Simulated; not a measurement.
# CH2PZn at 2 levels of theory: results, times and hardware

CH2PZn has 5 atoms, and is taken here as neutral and with spin multiplicity 2. A run at the r²SCAN-D4/def2-SVP level (73 basis functions) needed 3.9 s, on 1 thread of an Arm Neoverse V2.

Neighbour distances: Zn–C 2.33 Å, C–P 1.69 Å, C–H 1.09 Å. Single points, run with an electronic-structure code. Settings: unrestricted. Hardware for each run: 1 thread of an Arm Neoverse V2.

| Method | Basis | Energy (hartree) | Wall time | Notes |
| --- | --- | --- | --- | --- |
| r²SCAN-D4 | def2-SVP (73 functions) | −2159.50830 | 3.9 s | no search from other starts |
| HF | STO-3G (34 functions) | −2132.86008 | 9.9 s |  |

No cost ratio is given, since the runs differ in settings. ⟨S²⟩ of the unrestricted determinant reaches 2.76, against 0.75 for a pure spin state.

The r²SCAN-D4/def2-SVP run was launched with `dft run input.yaml --threads 1 --pin off --max-ram 2610MiB --events-out events.jsonl --progress --plain --runs-dir runs`.

Times are wall-clock times, each measured once on a host shared with other jobs, which makes it rough. The program was a development build of December 2026, and later builds may differ in speed. Unless noted, its times include a search for a lower state from other starts. Results belong to these settings; their convergence is not shown here.
